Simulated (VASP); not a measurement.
# Timings for Sn3Te2O: PBE and r²SCAN

The system is a crystal of composition Sn3Te2O. A run at the r²SCAN level (12 atoms, 6×6×2 k mesh) needed 61 min in VASP, with 1 MPI rank on an Intel Xeon.

Cell: 12 atoms, space group P4/nmm, edges of 4.416, 4.416 and 19.901 Å, angles of 90°, 32.35 Å³ per atom. Single points with forces, stress and fields on a grid, computed with VASP 6.6.1. Settings: a 6×6×2 k mesh; no spin polarisation. Each one ran with 1 MPI rank on an Intel Xeon.

| Method | Basis | Gap (eV) | Pressure (GPa) | Largest force (eV/Å) | Wall time |
| --- | --- | --- | --- | --- | --- |
| PBE | PAW (O, Sn_d, Te), 520 eV | 0.75 | 0.0 | 0.029 | 9.3 min |
| r²SCAN | PAW (O, Sn_d, Te), 660 eV | 0.78 | −1.1 | 0.181 | 61 min |

No cost ratio is given, since the runs differ in settings. The time of r²SCAN includes a first step with PBE, which took 16 min.

Each step of the r²SCAN run was launched with `mpirun -np 1 vasp_std > vasp.out`.

Each time is the wall time of a single run on a host shared with other jobs, which makes it rough. Gaps are read on the k mesh, which can miss the band edges. The results hold for the settings shown, and need not be converged.
